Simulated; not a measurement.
# The cost of calculations on GeSiH3OCl3

GeSiH3OCl3 (SMILES O[SiH2][Ge]([Cl])([Cl])[Cl]) has 9 atoms, and is taken here as neutral and with spin multiplicity 1. A run at the r²SCAN-D4/def2-SVP level (133 basis functions) needed 3.6 s, on 2 threads of an Arm Neoverse V2. Every run below took under ten seconds.

Neighbour distances include: Ge–Cl 2.16 to 2.19 Å, Ge–Si 2.44 Å, Si–O 1.60 Å, Si–H 1.45 to 1.46 Å. Single points, computed with an electronic-structure code. Hardware for each run: 2 threads of an Arm Neoverse V2.
- r²SCAN-D4 (def2-SVP, 133 functions; no search from other starts): 3.6 s; energy −3823.30812 hartree, HOMO–LUMO gap 5.52 eV
- HF (STO-3G, 62 functions): 0.40 s; energy −3776.89109 hartree

No cost ratio is given, since the runs differ in settings.

The r²SCAN-D4/def2-SVP run was launched with `dft run input.yaml --threads 2 --pin off --max-ram 6090MiB --events-out events.jsonl --progress --plain --runs-dir runs`.

Times are wall-clock times, each measured once on a shared host, where other jobs can slow it. The times of the program are those of a development build of December 2026. Unless noted, its times include a search for a lower state from other starts. Results belong to these settings; their convergence is not shown here.
